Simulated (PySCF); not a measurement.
# What M06-L and TPSSh cost for C3H9Dy

C3H9Dy has 13 atoms, and is taken here with a charge of +1 and with spin multiplicity 1. A run at the TPSSh level (117 basis functions) needed 30 s in PySCF, on 2 threads of an Arm Neoverse V1, building on an earlier run. Every run below took under a minute.

Neighbour distances: Dy–C 2.21 Å, Dy–H 2.79 Å, C–H 1.11 Å. Single points with forces, run with PySCF 2.14.0. Settings: Dy lcecp-2-SVP with ECP54, C def2-SVP, H def2-SVP (117 functions); density fitting; 8 f electrons in the core, outside the multiplicity; started from an earlier run. Hardware for each run: 2 threads of an Arm Neoverse V1.

| Method | Energy (hartree) | HOMO–LUMO gap (eV) | Wall time |
| --- | --- | --- | --- |
| M06-L | −163.35636 | 3.06 | 32 s |
| TPSSh | −163.37906 | 3.22 | 30 s |

No ratio is drawn from the two times, because of a start from an earlier run.

The TPSSh run was launched with `OMP_NUM_THREADS=2 python run.py`.

Times are wall-clock times, each measured once on a shared host, where other jobs can slow it. Results belong to these settings; their convergence is not shown here.
